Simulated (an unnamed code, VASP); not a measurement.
# Ca32HO31: results and run times by method

The system is a supercell of composition Ca32HO31 with a charge of −1 per cell. A relaxation of the atoms at the HSE06 level (64 atoms, 1×1×1 shifted k mesh) needed 35 s in the unnamed code, on one NVIDIA GB300 GPU and 8 threads of an Arm Neoverse V2.

Starting cell: 64 atoms, edges of 9.535 Å, angles of 90°, 13.55 Å³ per atom. Relaxation of the atoms, run with the unnamed code. Further output: populations and analysis of states. Settings: plane waves to 420 eV with PAW; a 1×1×1 shifted k mesh; no spin polarisation; symmetry off. HSE06 took 35 s on one NVIDIA GB300 GPU and 8 threads of an Arm Neoverse V2. Result: gap 0.35 eV.

At one k point in this cell, the results of HSE06 may be off.

Cell: 64 atoms, edges of 9.535 Å, angles of 90°, 13.55 Å³ per atom. Its atoms' positions may differ from those above. Single point with forces, stress, populations and fields on a grid, computed with VASP 6.6.1. Settings: plane waves to 520 eV with PAW (Ca_sv, H, O); a 1×1×1 shifted k mesh; spin-polarised; symmetry off; PBEsol. Result: largest force 0.035 eV/Å.

The HSE06 run was launched with `dft run in.yaml --threads 8 --pin off --max-ram 118750MiB --runs-dir r --events-out ev --progress --plain --backend cuda --devices 0,`.

Each time is the wall time of a single run on a host shared with other jobs, which makes it rough. Other jobs may have used the GPU too. The times of the unnamed code are those of a development build of December 2026. Gaps lie between the cell's highest filled and lowest empty level on the k mesh. Results belong to these settings; their convergence is not shown here.
